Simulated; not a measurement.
# The cost of calculations on C4H6BClSi

C4H6BClSi (SMILES B[SiH]1C=CC=C1Cl) has 13 atoms, and is taken here as neutral and with spin multiplicity 1. A run at the r²SCAN-D4/def2-SVP level (136 basis functions) needed 12 s, on 2 threads of an Intel Xeon at 2.5 GHz (Skylake/Cascade Lake). Every run below took under a minute.

Neighbour distances include: C–Cl 1.72 Å, Si–C 1.89 to 1.91 Å, B–Si 1.95 Å, C–C 1.34 to 1.45 Å. Single points, run with an electronic-structure code. Each one ran with 2 threads of an Intel Xeon at 2.5 GHz (Skylake/Cascade Lake).

| Method | Basis | Energy (hartree) | HOMO–LUMO gap (eV) | Wall time | Notes |
| --- | --- | --- | --- | --- | --- |
| r²SCAN-D4 | def2-SVP (136 functions) | −929.95842 | 2.01 | 12 s | no search from other starts |
| HF | STO-3G (49 functions) | −917.60125 | – | 1.7 s |  |

No cost ratio is given, since the runs differ in settings.

The r²SCAN-D4/def2-SVP run was launched with `dft run input.yaml --threads 2 --pin off --max-ram 5220MiB --events-out events.jsonl --progress --plain --runs-dir runs`.

Each time is the wall time of a single run on a host shared with other jobs, which makes it rough. The times of the program are those of a development build of December 2026. Unless noted, its times include a search for a lower state from other starts. Results belong to these settings; their convergence is not shown here.
